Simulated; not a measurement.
Timings for Si2H6I: PBE, CCSD(T) and more

Si2H6I has 9 atoms, and is taken here as neutral and with spin multiplicity 2. A run at the CCSD(T)/def2-TZVPP level (218 basis functions) finished in 4.4 min, on 8 threads of an Intel Xeon at 2.5 GHz. Every run below took under five minutes.

Neighbour distances: Si–I 3.09 to 3.10 Å, Si–Si 2.45 Å, Si–H 1.48 to 1.50 Å. The geometry need not be a minimum. Single points, run with an electronic-structure code. Settings: unrestricted; core potential. Hardware for each run: 8 threads of an Intel Xeon at 2.5 GHz.

Method     Basis                       Energy (hartree)  Correlation energy (hartree)  Wall time  Notes
LDA        def2-TZVPP (218 functions)  −877.46790        –                             6.0 s
PBE-D4     def2-TZVPP (218 functions)  −879.95132        –                             8.6 s
B97M-V     def2-TZVPP (218 functions)  −880.10414        –                             18 s
r²SCAN-D4  def2-TZVPP (218 functions)  −880.33022        –                             12 s
B3LYP-D4   def2-TZVPP (218 functions)  −880.42700        –                             12 s
PBE0-D4    def2-TZVPP (218 functions)  −880.03788        –                             13 s
ωB97M-V    def2-TZVPP (218 functions)  −880.18231        –                             44 s
PBE-QIDH   def2-TZVPP (218 functions)  −879.70352        –                             15 s       14 frozen orbitals
MP2        def2-QZVPP (402 functions)  −878.95810        −0.94618                      1.8 min    14 frozen orbitals
RPA@PBE    def2-TZVPP (218 functions)  −879.11737        −1.17944                      18 s       14 frozen orbitals
CCSD(T)    def2-TZVPP (218 functions)  −878.79338        −0.80089                      4.4 min    14 frozen orbitals

No ratio to PBE-D4/def2-TZVPP is drawn for the higher levels, because of different settings or searches for a lower state.

The CCSD(T)/def2-TZVPP run was launched with:
    dft run in.yaml --threads 8 --pin off --events-out ev --progress --plain --max-ram 19148MiB

Each time is the wall time of a single run on a host shared with other jobs, which makes it rough. The times of the program are those of a development build of December 2026. Unless noted, its times include a search for a lower state from other starts. Results belong to these settings; their convergence is not shown here.
